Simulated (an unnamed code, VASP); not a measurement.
# Timings for TaH: PBE and r²SCAN

The system is a crystal of composition TaH. A run at the r²SCAN level (4 atoms, 10×16×16 k mesh) needed 5.4 min in the unnamed code, on 1 thread of an Intel Xeon at 2.7 GHz.

Cell: 4 atoms, space group Aem2, edges of 4.893, 2.986 and 2.986 Å, angles of 71.1°, 90° and 90°, 10.32 Å³ per atom. Single points with forces, stress, bands on a path, DOS, Bader charges, populations and fields on a grid, run with the unnamed code. Settings: a 10×16×16 k mesh; no spin polarisation. Hardware for each run: 1 thread of an Intel Xeon at 2.7 GHz.
- PBE (plane waves to 420 eV with PAW): 2.8 min; no gap, pressure 0.0 GPa, largest force 0.010 eV/Å
- r²SCAN (plane waves to 500 eV with PAW): 5.4 min; no gap, pressure −3.1 GPa, largest force 0.083 eV/Å

No cost ratio is given, since the runs differ in settings.

Starting cell: 2 atoms, space group P-6m2, edges of 2.848, 2.848 and 2.795 Å, angles of 90°, 90° and 60°, 9.82 Å³ per atom. Relaxation of cell and atoms, run with VASP 6.6.1. Settings: plane waves to 550 eV with PAW (H, Ta_pv); a 12×12×10 k mesh; no spin polarisation. r²SCAN result: relaxed volume 10.47 Å³/atom, no gap.

The r²SCAN (unnamed code) run was launched with `dft run input.yaml --threads 1 --pin off --max-ram 2560MiB --backend cpu --events-out ev --progress --plain --runs-dir out`.

Times are wall-clock times, each measured once on a shared host, where other jobs can slow it. The unnamed code was a development build of December 2026, and later builds may differ in speed. The results hold for the settings shown, and need not be converged.
